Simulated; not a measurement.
Ga18CN17 at 2 levels of theory: results, times and hardware

The system is a supercell of composition Ga18CN17. A relaxation of the atoms at the r²SCAN level (36 atoms, 2×2×2 shifted k mesh) needed 7.9 min, on 8 threads of an Intel Xeon at 2.5 GHz (Skylake/Cascade Lake).

Starting cell: 36 atoms, edges of 7.567 Å, angles of 78.2°, 11.37 Å³ per atom. Relaxation of the atoms, computed with an electronic-structure code. Further output: populations and fields on a grid. Settings: plane waves to 500 eV with PAW; a 2×2×2 shifted k mesh; spin-polarised. r²SCAN took 7.9 min on 8 threads of an Intel Xeon at 2.5 GHz (Skylake/Cascade Lake). Result: gap 0.11 eV, net moment 1.00 μB.

Another structure of this composition, at the start: 36 atoms, edges of 7.653 Å, angles of 78.2°, 11.76 Å³ per atom. Relaxation of the atoms, computed with an electronic-structure code. Further output: populations and fields on a grid. Settings: plane waves to 420 eV with PAW; a 2×2×2 shifted k mesh; spin-polarised. PBE took 23 min on 4 threads of an AMD EPYC (Zen 3). Result: no gap, net moment 1.00 μB.

The r²SCAN run was launched with:
    dft run input.yaml --threads 8 --pin off --max-ram 20480MiB --backend cpu --events-out ev --progress --plain --runs-dir out

Each time is the wall time of a single run on a host shared with other jobs, which makes it rough. The times of the program are those of a development build of December 2026. With spin, its times can include a search for a lower state. Gaps lie between the cell's highest filled and lowest empty level on the k mesh. Some runs may not have reached the lowest state. The results hold for the settings shown, and need not be converged.
